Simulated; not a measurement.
# The cost of calculations on Na3As

The system is a crystal of composition Na3As. A relaxation of cell and atoms at the r²SCAN level (8 atoms, 9×9×4 k mesh) needed 2.0 min, on 1 thread of an Arm Neoverse V1.

Starting cell: 8 atoms, space group P6_3/mmc, edges of 5.027, 5.027 and 8.958 Å, angles of 90°, 90° and 120°, 24.51 Å³ per atom. Relaxations of cell and atoms, computed with an electronic-structure code. Settings: a 9×9×4 k mesh; no spin polarisation. Each one ran with 1 thread of an Arm Neoverse V1.
- PBE-D3(BJ) (plane waves to 420 eV with PAW): 72 s; relaxed volume 23.74 Å³/atom, gap 0.27 eV
- r²SCAN (plane waves to 500 eV with PAW): 2.0 min; relaxed volume 24.63 Å³/atom, gap 0.69 eV

No cost ratio is given, since the runs differ in settings.

The r²SCAN run was launched with `dft run input.yaml --threads 1 --pin off --max-ram 2560MiB --backend cpu --events-out ev --progress --plain --runs-dir out`.

Each time is the wall time of a single run on a host shared with other jobs, which makes it rough. The program was a development build of December 2026, and later builds may differ in speed. Gaps are read on the k mesh, which can miss the band edges. The results hold for the settings shown, and need not be converged.
